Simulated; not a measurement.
# How long does CCSD(T) take for C2H6MgO2?

C2H6MgO2 has 11 atoms, and is taken here as neutral and with spin multiplicity 1. A run at the CCSD(T)/def2-SVP level (104 basis functions) took 8.4 s, on 2 threads of an Intel Xeon Platinum 8375C (Ice Lake). Every run below took under ten seconds.

Neighbour distances: Mg–O 2.13 Å, C–O 1.21 to 1.42 Å, Mg–H 1.72 to 1.75 Å, C–H 1.10 to 1.11 Å. Single points, computed with an electronic-structure code. Hardware for each run: 2 threads of an Intel Xeon Platinum 8375C (Ice Lake).

| Method | Basis | Energy (hartree) | Correlation energy (hartree) | Wall time | Notes |
| --- | --- | --- | --- | --- | --- |
| MP2 | def2-TZVPP (240 functions) | −429.65106 | −1.01355 | 3.9 s | 5 frozen orbitals |
| CCSD(T) | def2-SVP (104 functions) | −429.04657 | −0.75254 | 8.4 s | 5 frozen orbitals |

No ratio is drawn from the two times, since the runs differ in settings.

The CCSD(T)/def2-SVP run was launched with `dft run input.yaml --threads 2 --pin off --max-ram 5220MiB --events-out events.jsonl --progress --plain --runs-dir runs`.

Each time is the wall time of a single run on a shared host, where other jobs can slow it. The times of the program are those of a development build of December 2026. Unless noted, its times include a search for a lower state from other starts. The results hold for the settings shown, and need not be converged.
